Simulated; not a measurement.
# The cost of calculations on Cs2PbI2Cl2

The system is a crystal of composition Cs2PbI2Cl2. A run at the HSE06 level (7 atoms, 4×4×4 k mesh) needed 15 min, on 4 threads of an Arm Neoverse N1.

Cell: 7 atoms, space group I4/mmm, edges of 10.418 Å, angles of 148.3°, 148.3° and 45.5°, 44.52 Å³ per atom. Single points with forces, stress and bands on a path, computed with an electronic-structure code. Settings: no spin polarisation. Each run used 4 threads of an Arm Neoverse N1.
- PBE (plane waves to 420 eV with PAW; 6×6×6 mesh): 33 s; gap 2.45 eV, pressure 0.6 GPa, largest force 0.044 eV/Å
- r²SCAN (plane waves to 500 eV with PAW; 6×6×6 mesh; also fields on a grid): 46 s; gap 2.83 eV, pressure 0.0 GPa, largest force 0.002 eV/Å
- HSE06 (plane waves to 420 eV with PAW; 4×4×4 mesh): 15 min; gap 3.17 eV, pressure 0.3 GPa, largest force 0.044 eV/Å

No ratio to PBE is drawn for r²SCAN or HSE06, since the runs differ in settings.

Starting cell: 7 atoms, space group I4/mmm, edges of 10.562 Å, angles of 148.3°, 148.3° and 45.4°, 46.25 Å³ per atom. Relaxations of cell and atoms, run with an electronic-structure code. Settings: a 6×6×6 k mesh; no spin polarisation. Hardware for each run: 4 threads of an Arm Neoverse V2.
- LDA (plane waves to 420 eV with PAW): 44 s; relaxed volume 39.93 Å³/atom, gap 2.06 eV
- r²SCAN (plane waves to 500 eV with PAW): 67 s; relaxed volume 44.52 Å³/atom, gap 2.83 eV

No cost ratio is given, since the runs differ in settings.

The HSE06 run was launched with `dft run input.yaml --threads 4 --pin off --max-ram 5529MiB --backend cpu --events-out ev --progress --plain --runs-dir out`.

Times are wall-clock times, each measured once on a host shared with other jobs, which makes it rough. The times of the program are those of a development build of December 2026. Gaps are read on the k mesh, which can miss the band edges. Results belong to these settings; their convergence is not shown here.
